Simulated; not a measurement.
# How long does r²SCAN take for VMo3?

The system is a crystal of composition VMo3. A run at the r²SCAN level (4 atoms, 12×12×12 k mesh) finished in 22 s, on 1 thread of an Arm Neoverse V2. Every run below took under a minute.

Cell: 4 atoms, space group Pm-3m, edges of 3.960 Å, angles of 90°, 15.53 Å³ per atom. Single points with forces and stress, computed with an electronic-structure code. Settings: a 12×12×12 k mesh. Each one ran with 1 thread of an Arm Neoverse V2.
- PBE (plane waves to 420 eV with PAW; spin-polarised; also populations): 49 s; no gap, pressure 0.0 GPa
- r²SCAN (plane waves to 500 eV with PAW; no spin polarisation): 22 s; no gap, pressure −2.7 GPa

No cost ratio is given, since the runs differ in settings.

The r²SCAN run was launched with `dft run input.yaml --threads 1 --pin off --max-ram 2560MiB --backend cpu --events-out ev --progress --plain --runs-dir out`.

Times are wall-clock times, each measured once on a host shared with other jobs, which makes it rough. The times of the program are those of a development build of December 2026. Some runs may not have reached the lowest state. The results hold for the settings shown, and need not be converged.
